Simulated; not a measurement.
# The cost of calculations on C2H4AlP

C2H4AlP (SMILES C#[C][AlH][PH2]) has 8 atoms, and is taken here as neutral and with spin multiplicity 1. A run at the r²SCAN-D4/def2-SVP level (84 basis functions) took 2.1 s, on 2 threads of an Intel Xeon at 2.5 GHz (Skylake/Cascade Lake). Every run below took under ten seconds.

Neighbour distances include: Al–P 2.32 Å, Al–C 1.95 Å, C–C 1.21 Å, P–H 1.40 Å. Single points, computed with an electronic-structure code. Each run used 2 threads of an Intel Xeon at 2.5 GHz (Skylake/Cascade Lake).
- r²SCAN-D4 (def2-SVP, 84 functions; no search from other starts): 2.1 s; energy −661.98967 hartree, HOMO–LUMO gap 4.15 eV
- HF (STO-3G, 32 functions): 0.25 s; energy −652.99671 hartree

No cost ratio is given, since the runs differ in settings.

The r²SCAN-D4/def2-SVP run was launched with `dft run input.yaml --threads 2 --pin off --max-ram 4350MiB --events-out events.jsonl --progress --plain --runs-dir runs`.

Each time is the wall time of a single run on a shared host, where other jobs can slow it. The times of the program are those of a development build of December 2026. Unless noted, its times include a search for a lower state from other starts. Results belong to these settings; their convergence is not shown here.
